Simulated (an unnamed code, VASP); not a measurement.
OsPSe: PBEsol and r²SCAN

The system is a crystal of composition OsPSe. A relaxation of cell and atoms at the r²SCAN+rVV10 level (12 atoms, 4×4×4 k mesh) took 3.1 h in VASP, with 1 MPI rank on an Intel Xeon.

Starting cell: 12 atoms, space group P2_1/c, edges of 5.926, 5.927 and 6.016 Å, angles of 90°, 112.3° and 90°, 16.29 Å³ per atom. Relaxation of cell and atoms, computed with VASP 6.6.1. Settings: plane waves to 660 eV with PAW (Os, P, Se); a 4×4×4 k mesh; no spin polarisation. r²SCAN+rVV10 took 3.1 h with 1 MPI rank on an Intel Xeon. Result: relaxed volume 16.51 Å³/atom, gap 0.67 eV.

The time of r²SCAN+rVV10 includes a first relaxation with PBE, which took 41 min.

Starting cell: 12 atoms, space group P2_1/c, edges of 5.992, 5.985 and 6.086 Å, angles of 90°, 112.1° and 90°, 16.85 Å³ per atom. Relaxation of cell and atoms, computed with the unnamed code. Further output: fields on a grid. Settings: plane waves to 420 eV with PAW; a 4×4×4 k mesh; no spin polarisation; PBEsol. Result: relaxed volume 16.29 Å³/atom, gap 0.59 eV.

Each step of the r²SCAN+rVV10 run was launched with:
    mpirun -np 1 vasp_std > vasp.out

Each time is the wall time of a single run on a shared host, where other jobs can slow it. The unnamed code was a development build of December 2026. Gaps are read on the k mesh, which can miss the band edges. Results belong to these settings; their convergence is not shown here.
